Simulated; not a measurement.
# How long does PBE0 take for B4F?

B4F has 5 atoms, and is taken here as neutral and with spin multiplicity 2. A run at the PBE0-D4/def2-TZVPD level (188 basis functions) took 6.0 s, on 4 threads of an Arm Neoverse V1, building on an earlier run. Every run below took under a minute.

Neighbour distances: B–F 1.37 Å, B–B 1.55 to 1.72 Å. Single points, run with an electronic-structure code. Settings: def2-TZVPD (188 functions); unrestricted; no search from other starts; started from an earlier run. Each one ran with 4 threads of an Arm Neoverse V1.

| Method | Energy (hartree) | Wall time |
| --- | --- | --- |
| PBE-D4 | −198.90328 | 4.7 s |
| r²SCAN-D4 | −199.04438 | 11 s |
| PBE0-D4 | −198.91173 | 6.0 s |

No ratio to PBE-D4 is drawn for r²SCAN-D4 or PBE0-D4, because of a start from an earlier run.

The PBE0-D4 run was launched with `dft run in.yaml --threads 4 --pin off --events-out ev --progress --plain --max-ram 3916MiB`.

Each time is the wall time of a single run on a shared host, where other jobs can slow it. The times of the program are those of a development build of December 2026. Results belong to these settings; their convergence is not shown here.
